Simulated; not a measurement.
# CHNZn: results and run times by method

CHNZn has 4 atoms, and is taken here with a charge of +1 and with spin multiplicity 2. A run at the CCSD(T)/def2-TZVPP level (140 basis functions) finished in 19 s, on 2 threads of an Arm Neoverse V2. Every run below took under a minute.

Neighbour distances: C–N 1.15 Å, C–H 1.07 Å. No bond of normal length joins CHN and Zn, which come within 3.86 Å. Single points, computed with an electronic-structure code. Settings: unrestricted. Each one ran with 2 threads of an Arm Neoverse V2.

| Method | Basis | Energy (hartree) | Correlation energy (hartree) | Wall time | Notes |
| --- | --- | --- | --- | --- | --- |
| PBE-D4 | def2-TZVPP (140 functions) | −1872.13614 | – | 6.0 s |  |
| r²SCAN-D4 | def2-TZVPP (140 functions) | −1872.44181 | – | 13 s |  |
| B3LYP-D4 | def2-TZVPP (140 functions) | −1872.57416 | – | 3.5 s |  |
| PBE0-D4 | def2-TZVPP (140 functions) | −1872.15741 | – | 3.0 s |  |
| ωB97M-V | def2-TZVPP (140 functions) | −1872.39084 | – | 8.5 s |  |
| B2PLYP | def2-TZVPP (140 functions) | −1872.17393 | – | 7.5 s | 11 frozen orbitals |
| MP2 | def2-QZVPP (244 functions) | −1871.32277 | −0.84059 | 12 s | 11 frozen orbitals |
| CCSD(T) | def2-TZVPP (140 functions) | −1871.21613 | −0.77846 | 19 s | 11 frozen orbitals |

No ratio to PBE-D4/def2-TZVPP is drawn for the higher levels, because of different settings or searches for a lower state.

The CCSD(T)/def2-TZVPP run was launched with `dft run in.yaml --threads 2 --pin off --events-out ev --progress --plain --max-ram 4352MiB`.

Each time is the wall time of a single run on a host shared with other jobs, which makes it rough. The program was a development build of December 2026, and later builds may differ in speed. Unless noted, its times include a search for a lower state from other starts. The results hold for the settings shown, and need not be converged.
